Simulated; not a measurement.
# Timings for GaAlH2Cl2: HF and r²SCAN

GaAlH2Cl2 has 6 atoms, and is taken here as neutral and with spin multiplicity 1. A run at the r²SCAN-D4/def2-SVP level (96 basis functions) needed 7.2 s, on 1 thread of an Arm Neoverse N1. Every run below took under ten seconds.

Neighbour distances: Ga–Cl 2.54 Å, Al–Cl 2.24 Å. No bond of normal length joins GaAlCl2, H and H, which come within 0.89 Å. Single points, computed with an electronic-structure code. Each run used 1 thread of an Arm Neoverse N1.

| Method | Basis | Energy (hartree) | HOMO–LUMO gap (eV) | Wall time | Notes |
| --- | --- | --- | --- | --- | --- |
| r²SCAN-D4 | def2-SVP (96 functions) | −3088.26153 | 1.99 | 7.2 s | no search from other starts |
| HF | STO-3G (47 functions) | −3050.23987 | – | 3.6 s |  |

No ratio is drawn from the two times, since the runs differ in settings.

The r²SCAN-D4/def2-SVP run was launched with `dft run input.yaml --threads 1 --pin off --max-ram 2610MiB --events-out events.jsonl --progress --plain --runs-dir runs`.

Each time is the wall time of a single run on a shared host, where other jobs can slow it. The times of the program are those of a development build of December 2026. Unless noted, its times include a search for a lower state from other starts. Results belong to these settings; their convergence is not shown here.
